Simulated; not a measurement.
[The picture that belongs here is missing.]

Be2C. Isosurface of the ELF at 0.7 (cyan), seen at an oblique angle. Only the valence region is drawn (cores and ρ < 0.01 e/Å³ removed). Sticks mark near contacts.

Space group Fm-3m; started from the antifluorite prototype.

All numbers below come from DFT, PBE, plane waves, PAW.

In a PAW calculation such maps are meaningful between the atoms, not at the nuclei.

The calculation's input:

```
crystal:
  lattice:
    - [0.0, 2.1604856287, 2.1604856287]
    - [2.1604856287, 0.0, 2.1604856287]
    - [2.1604856287, 2.1604856287, 0.0]
  atoms:
    - { symbol: C, position: [0.0, 0.0, 0.0] }
    - { symbol: Be, position: [0.25, 0.25, 0.25] }
    - { symbol: Be, position: [0.75, 0.75, 0.75] }
kpoints:
  mp_grid: { grid: [10, 10, 10] }
  band_path:
    path:
      - [[0.0, 0.0, 0.0], [0.5, 0.0, 0.5], [0.625, 0.25, 0.625]]
      - [[0.375, 0.375, 0.75], [0.0, 0.0, 0.0], [0.5, 0.5, 0.5], [0.5, 0.25, 0.75], [0.5, 0.0, 0.5]]
    npoints: 10
hamiltonian:
  xc: pbe
scf:
  occupations: { method: fermi_dirac, width: 0.02 }
  n_extra_bands: 4
output:
  forces: true
  stress: true
  eigenvalues: true
```

Below, planes, directions and counts refer to the conventional cell (a = 4.32 Å, b = 4.32 Å, c = 4.32 Å, α = 90.00°, β = 90.00°, γ = 90.00°).

Describe the localisation domains.

At this value the surface marks out four regions wrapped around C (the valence shell of each), counted in one cell of 12 atoms. Regions shared between cells count once.

Values along the shortest contacts:
Be–C (1.87 Å): the ELF peaks at about 0.85 in the valence shell of C, 0.8 Å from its nucleus, and is about 0.80 at the midpoint.

Cost: the PBE band structure behind this (3 atoms in its input) took 0.44 s (wall time) on 2 threads (processor not recorded). The program was a development build.
